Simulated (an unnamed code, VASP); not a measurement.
# What r²SCAN cost for MgTl2Se2

The system is a crystal of composition MgTl2Se2. A relaxation of cell and atoms at the r²SCAN+rVV10 level (5 atoms, 6×6×4 k mesh) took 74 s in the unnamed code, on 2 threads of an Arm Neoverse V2.

Starting cell: 5 atoms, space group P-3m1, edges of 4.014, 4.014 and 9.581 Å, angles of 90°, 90° and 120°, 26.73 Å³ per atom. Relaxation of cell and atoms, run with the unnamed code. Settings: plane waves to 500 eV with PAW; a 6×6×4 k mesh; no spin polarisation. r²SCAN+rVV10 took 74 s on 2 threads of an Arm Neoverse V2. Result: relaxed volume 27.18 Å³/atom, gap 0.12 eV.

The cell is the same as at the start above. Single point with forces and stress, computed with VASP 6.6.1. Settings: plane waves to 600 eV with PAW (Mg, Se, Tl_d); a 6×6×4 k mesh; no spin polarisation; PBEsol. Result: no gap, pressure 0.0 GPa, largest force 0.013 eV/Å.

The r²SCAN+rVV10 run was launched with `dft run input.yaml --threads 2 --pin off --max-ram 2211MiB --backend cpu --events-out ev --progress --plain --runs-dir out`.

Each time is the wall time of a single run on a shared host, where other jobs can slow it. The times of the unnamed code are those of a development build of December 2026. Gaps are read on the k mesh, which can miss the band edges. Results belong to these settings; their convergence is not shown here.
